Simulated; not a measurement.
# Ag2Br at 4 levels of theory: results, times and hardware

Ag2Br has 3 atoms, and is taken here with a charge of +1 and with spin multiplicity 1. A run at the ωB97M-V/def2-TZVPD level (137 basis functions) finished in 11 s, on 4 threads of an Arm Neoverse V2. Every run below took under a minute.

Neighbour distances: Ag–Ag 2.63 Å, Ag–Br 2.42 Å. Single points, run with an electronic-structure code. Settings: core potential. Hardware for each run: 4 threads of an Arm Neoverse V2.
- PBE-D4 (def2-TZVP, 128 functions; no search from other starts; started from an earlier run): 1.3 s; energy −2867.52340 hartree, HOMO–LUMO gap 0.32 eV
- r²SCAN-D4 (def2-TZVP, 128 functions; no search from other starts; started from an earlier run): 3.0 s; energy −2867.96266 hartree, HOMO–LUMO gap 0.51 eV
- PBE0-D4 (def2-TZVP, 128 functions): 1.8 s; energy −2867.57079 hartree, HOMO–LUMO gap 1.95 eV
- ωB97M-V (def2-TZVPD, 137 functions; also forces): 11 s; energy −2867.59764 hartree

No ratio to PBE-D4/def2-TZVP is drawn for r²SCAN-D4/def2-TZVP, PBE0-D4/def2-TZVP or ωB97M-V/def2-TZVPD, because of different settings or a start from an earlier run.

The ωB97M-V/def2-TZVPD run was launched with `dft run in.yaml --threads 4 --pin off --events-out ev --progress --plain --max-ram 3916MiB`.

Each time is the wall time of a single run on a shared host, where other jobs can slow it. The program was a development build of December 2026, and later builds may differ in speed. Unless noted, its times include a search for a lower state from other starts. The results hold for the settings shown, and need not be converged.
